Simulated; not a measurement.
# Nb2S6 at 6 levels of theory: results, times and hardware

Nb2S6 has 8 atoms, and is taken here as neutral and with spin multiplicity 1. A run at the CCSD(T)/def2-SVP level (170 basis functions) needed 2.0 min, on 4 threads of an Arm Neoverse V1, building on an earlier run. Every run below took under five minutes.

Neighbour distances: Nb–Nb 2.59 Å, Nb–S 2.27 to 2.55 Å, S–S 2.12 Å. Single points, run with an electronic-structure code. Settings: no search from other starts; core potential; started from an earlier run. Hardware for each run: 4 threads of an Arm Neoverse V1.
- PBE-D4 (def2-TZVP, 302 functions): 7.5 s; energy −2502.61365 hartree, HOMO–LUMO gap 1.57 eV
- r²SCAN-D4 (def2-TZVP, 302 functions): 20 s; energy −2503.45382 hartree, HOMO–LUMO gap 1.86 eV
- PBE0-D4 (def2-TZVP, 302 functions): 18 s; energy −2502.69126 hartree, HOMO–LUMO gap 3.29 eV
- B2PLYP (def2-TZVP, 302 functions; 30 frozen orbitals): 28 s; energy −2502.57958 hartree
- MP2 (def2-TZVP, 302 functions; 30 frozen orbitals): 19 s; energy −2500.14306 hartree, correlation energy −1.91668 hartree
- CCSD(T) (def2-SVP, 170 functions; 30 frozen orbitals): 2.0 min; energy −2498.91463 hartree, correlation energy −1.55688 hartree

No ratio to PBE-D4/def2-TZVP is drawn for the higher levels, because of different settings or a start from an earlier run.

The CCSD(T)/def2-SVP run was launched with `dft run in.yaml --threads 4 --pin off --events-out ev --progress --plain --max-ram 6963MiB`.

Each time is the wall time of a single run on a host shared with other jobs, which makes it rough. The times of the program are those of a development build of December 2026. The results hold for the settings shown, and need not be converged.
